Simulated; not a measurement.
# The cost of calculations on Si12CO23

The system is a supercell of composition Si12CO23. A run at the HSE06 level (36 atoms, 1×1×1 shifted k mesh) needed 39 s, on one NVIDIA H100 GPU and 2 threads of an AMD EPYC 7R13 (Zen 3), building on an earlier run. Every run below took under a minute.

Cell: 36 atoms, edges of 7.454, 7.454 and 10.042 Å, angles of 70.3°, 70.3° and 71.4°, 13.36 Å³ per atom. Single points with forces, computed with an electronic-structure code. Settings: a 1×1×1 shifted k mesh; spin-polarised; total moment held. Each run used one NVIDIA H100 GPU and 2 threads of an AMD EPYC 7R13 (Zen 3).

| Method | Basis | Gap (eV) | Largest force (eV/Å) | Net moment (μB) | Wall time | Notes |
| --- | --- | --- | --- | --- | --- | --- |
| PBE | PAW (an earlier set), 550 eV | 2.13 | 0.037 | 2.00 | 11 s |  |
| r²SCAN | PAW (an earlier set), 500 eV | 3.05 | 0.391 | 2.00 | 18 s |  |
| HSE06 | PAW (an earlier set), 420 eV | 4.04 | 0.499 | 2.00 | 39 s | started from an earlier run; also populations, field gradients and analysis of states |

No ratio to PBE is drawn for r²SCAN or HSE06, since the runs differ in settings.

Times are wall-clock times, each measured once on a shared host, where other jobs can slow it. Other jobs may have used the GPU too. The program was a development build of December 2026, and later builds may differ in speed. With spin, its times can include a search for a lower state. Gaps lie between the cell's highest filled and lowest empty level on the k mesh. The 1×1×1 mesh is coarse, and a denser one would cost more. The results hold for the settings shown, and need not be converged.
